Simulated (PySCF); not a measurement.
# How long does PBE0 take for C4H6BO2?

C4H6BO2 (SMILES OB(O)C[c+]1cc1) has 13 atoms, and is taken here with a charge of +1 and with spin multiplicity 1. An NMR calculation at the PBE0/pcSseg-1 level (149 basis functions) took 20 s in PySCF, on 1 thread of an Arm Neoverse V1. Every run below took under a minute.

Neighbour distances include: B–O 1.32 to 1.33 Å, C–C 1.35 to 1.40 Å, B–C 1.70 Å, O–H 0.96 Å. NMR calculations, computed with PySCF 2.14.0 (with in-house routines). Settings: density fitting. Each run used 1 thread of an Arm Neoverse V1.

| Method | Basis | Mean C shielding (ppm) | Mean H shielding (ppm) | HOMO–LUMO gap (eV) | Wall time | Notes |
| --- | --- | --- | --- | --- | --- | --- |
| KT2 | 6-311G** (162 functions) | 63.3 | 25.84 | 4.81 | 25 s |  |
| PBE0 | pcSseg-1 (149 functions) | 44.6 | 25.26 | 7.40 | 20 s | also field gradients and fields on a grid |

No cost ratio is given, since the runs differ in settings.

Times are wall-clock times, each measured once on a shared host, where other jobs can slow it. Results belong to these settings; their convergence is not shown here.
